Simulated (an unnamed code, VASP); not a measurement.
KAu at 2 levels of theory: results, times and hardware

The system is a crystal of composition KAu. A relaxation of cell and atoms at the r²SCAN level (2 atoms, 10×10×10 k mesh) took 55 s in the unnamed code, on 1 thread of an Arm Neoverse N1.

Starting cell: 2 atoms, space group Pm-3m, edges of 3.960 Å, angles of 90°, 31.05 Å³ per atom. Relaxation of cell and atoms, run with the unnamed code. Settings: plane waves to 500 eV with PAW; a 10×10×10 k mesh; no spin polarisation. r²SCAN took 55 s on 1 thread of an Arm Neoverse N1. Result: relaxed volume 30.20 Å³/atom, no gap.

Starting cell: 2 atoms, space group Pm-3m, edges of 3.771 Å, angles of 90°, 26.81 Å³ per atom. Relaxation of cell and atoms, run with VASP 6.6.1. Settings: plane waves to 500 eV with PAW (Au, K_sv); a 12×12×12 k mesh; no spin polarisation; LDA with 1 MPI rank on an AMD EPYC 7R13 (Zen 3). Result: relaxed volume 26.49 Å³/atom, no gap.

A busy host probably lengthened the run of LDA.

The r²SCAN run was launched with:
    dft run input.yaml --threads 1 --pin off --max-ram 2560MiB --backend cpu --events-out ev --progress --plain --runs-dir out

Times are wall-clock times, each measured once on a host shared with other jobs, which makes it rough. The unnamed code was a development build of December 2026, and later builds may differ in speed. The results hold for the settings shown, and need not be converged.
